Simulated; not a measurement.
The cost of calculations on C3H5ClGeN2

C3H5ClGeN2 (SMILES Clc1n[nH]c[c]1[GeH3]) has 12 atoms, and is taken here as neutral and with spin multiplicity 1. A run at the CCSD(T)/def2-SVP level (145 basis functions) took 1.7 min, on 2 threads of an Intel Xeon at 2.5 GHz (Skylake/Cascade Lake). Every run below took under five minutes.

Neighbour distances include: Ge–C 1.94 Å, C–Cl 1.73 Å, N–N 1.34 Å, C–N 1.32 to 1.36 Å. Single points, computed with an electronic-structure code. Each one ran with 2 threads of an Intel Xeon at 2.5 GHz (Skylake/Cascade Lake).

Method   Basis                       Energy (hartree)  Correlation energy (hartree)  Wall time  Notes
MP2      def2-TZVPP (315 functions)  −2761.66266       −1.32897                      50 s       19 frozen orbitals
CCSD(T)  def2-SVP (145 functions)    −2760.82219       −1.16491                      1.7 min    19 frozen orbitals

No ratio is drawn from the two times, since the runs differ in settings.

Another geometry was used too. Neighbour distances include: Ge–C 1.92 Å, C–Cl 1.69 Å, N–N 1.34 Å, C–N 1.32 to 1.35 Å. Single point, computed with an electronic-structure code. Settings: def2-SVP (145 functions); no search from other starts. r²SCAN-D4 took 5.7 s on 2 threads of an Intel Xeon at 2.5 GHz (Skylake/Cascade Lake). Result: energy −2763.27197 hartree, HOMO–LUMO gap 5.68 eV.

The CCSD(T)/def2-SVP run was launched with:
    dft run input.yaml --threads 2 --pin off --max-ram 5220MiB --events-out events.jsonl --progress --plain --runs-dir runs

Times are wall-clock times, each measured once on a shared host, where other jobs can slow it. The times of the program are those of a development build of December 2026. Unless noted, its times include a search for a lower state from other starts. The results hold for the settings shown, and need not be converged.
